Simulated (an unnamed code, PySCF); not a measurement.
C3H7NO3S at 4 levels of theory: results, times and hardware

C3H7NO3S (SMILES CS(=O)(=O)CC(N)=O) has 15 atoms, and is taken here as neutral and with spin multiplicity 1. A run at the CCSD(T)/def2-SVP level (151 basis functions) took 47 s in the unnamed code, on 4 threads of an Arm Neoverse V1.

Neighbour distances include: S–O 1.46 to 1.47 Å, C–S 1.78 to 1.80 Å, C–O 1.21 Å, C–N 1.35 Å. Single points, run with the unnamed code. Hardware for each run: 4 threads of an Arm Neoverse V1.

Method   Basis                       Energy (hartree)  Correlation energy (hartree)  Wall time  Notes
MP2      def2-TZVPP (357 functions)  −796.02128        −1.60652                      11 s       12 frozen orbitals
CCSD(T)  def2-SVP (151 functions)    −795.10540        −1.36135                      47 s       12 frozen orbitals

No cost ratio is given, since the runs differ in settings.

Another geometry was used too. Neighbour distances include: S–O 1.43 to 1.44 Å, C–S 1.81 to 1.82 Å, C–O 1.21 Å, C–N 1.35 Å. TDDFT calculation with polarisability and fields on a grid, run with PySCF 2.14.0 (with in-house routines). Settings: def2-SVPD (232 functions); density fitting; PBE0 (6 singlets and 2 triplets). Result: lowest singlet excitation 5.38 eV, HOMO–LUMO gap 7.45 eV.

Neighbour distances include: S–O 1.43 to 1.44 Å, C–S 1.81 to 1.82 Å, C–O 1.21 Å, C–N 1.35 Å. Single point, computed with the unnamed code. Settings: def2-SVP (151 functions); no search from other starts. r²SCAN-D4 took 2.2 s on 4 threads of an Arm Neoverse V1. Result: energy −796.44976 hartree.

The CCSD(T)/def2-SVP run was launched with:
    dft run input.yaml --threads 4 --pin off --max-ram 7830MiB --events-out events.jsonl --progress --plain --runs-dir runs

Times are wall-clock times, each measured once on a shared host, where other jobs can slow it. The times of the unnamed code are those of a development build of December 2026. Unless noted, its times include a search for a lower state from other starts. The results hold for the settings shown, and need not be converged.
